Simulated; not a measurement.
# The cost of calculations on B4AsN3

The system is a crystal of composition B4AsN3. A run at the HSE06 level (8 atoms, 6×6×4 k mesh) took 2.2 min, on 4 threads of an Arm Neoverse V1.

Cell: 8 atoms, space group Cm, edges of 4.815, 4.815 and 4.880 Å, angles of 99.9°, 99.9° and 33.5°, 7.68 Å³ per atom. Single points with forces, stress and bands on a path, computed with an electronic-structure code. Settings: no spin polarisation. Hardware for each run: 4 threads of an Arm Neoverse V1.
- PBE (plane waves to 420 eV with PAW; 10×10×6 mesh): 13 s; gap 0.06 eV, pressure 3.2 GPa, largest force 0.290 eV/Å
- r²SCAN (plane waves to 500 eV with PAW; 10×10×6 mesh): 22 s; gap 0.31 eV, pressure 0.0 GPa, largest force 0.010 eV/Å
- HSE06 (plane waves to 420 eV with PAW; 6×6×4 mesh; also fields on a grid): 2.2 min; gap 0.87 eV, pressure −3.4 GPa, largest force 0.216 eV/Å

No ratio to PBE is drawn for r²SCAN or HSE06, since the runs differ in settings.

Starting cell: 8 atoms, space group Cm, edges of 4.832, 4.832 and 4.900 Å, angles of 99.9°, 99.9° and 33.5°, 7.76 Å³ per atom. Relaxation of cell and atoms, computed with an electronic-structure code. Settings: plane waves to 500 eV with PAW; an 8×8×6 k mesh; no spin polarisation. r²SCAN took 56 s on 4 threads of an Arm Neoverse V1. Result: relaxed volume 7.68 Å³/atom, gap 0.31 eV.

The HSE06 run was launched with `dft run input.yaml --threads 4 --pin off --max-ram 6451MiB --backend cpu --events-out ev --progress --plain --runs-dir out`.

Times are wall-clock times, each measured once on a shared host, where other jobs can slow it. The program was a development build of December 2026, and later builds may differ in speed. Gaps are read on the k mesh, which can miss the band edges. Results belong to these settings; their convergence is not shown here.
